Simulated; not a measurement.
# Al34GeN36: results and run times by method

The system is a supercell of composition Al34GeN36. A run at the HSE06 level (71 atoms, 1×1×1 shifted k mesh) finished in 4.4 min, on 8 threads of an Arm Neoverse V2, building on an earlier run. Every run below took under five minutes.

Cell: 71 atoms, edges of 9.389, 9.389 and 10.035 Å, angles of 90°, 90° and 120°, 10.79 Å³ per atom. Single points with forces, computed with an electronic-structure code. Settings: a 1×1×1 shifted k mesh; spin-polarised; total moment held. Each run used 8 threads of an Arm Neoverse V2.

| Method | Basis | Gap (eV) | Largest force (eV/Å) | Net moment (μB) | Wall time | Notes |
| --- | --- | --- | --- | --- | --- | --- |
| PBE | PAW (an earlier set), 420 eV | 0.47 | 0.017 | 2.00 | 7.5 s | started from an earlier run |
| r²SCAN | PAW (an earlier set), 500 eV | 0.60 | 0.330 | 2.00 | 33 s |  |
| HSE06 | PAW (an earlier set), 420 eV | 1.08 | 0.401 | 2.00 | 4.4 min | started from an earlier run; also populations, field gradients and analysis of states |

No ratio to PBE is drawn for r²SCAN or HSE06, since the runs differ in settings. The gap is 0.61 eV wider with HSE06 than with PBE. At one k point in this cell, the results of HSE06 may be off.

The HSE06 run was launched with `dft run input.yaml --threads 8 --pin off --max-ram 19783MiB --backend cpu --events-out ev --progress --plain --runs-dir out`.

Each time is the wall time of a single run on a host shared with other jobs, which makes it rough. The program was a development build of December 2026, and later builds may differ in speed. With spin, its times can include a search for a lower state. Gaps lie between the cell's highest filled and lowest empty level on the k mesh. The 1×1×1 mesh is coarse, and a denser one would cost more. The results hold for the settings shown, and need not be converged.
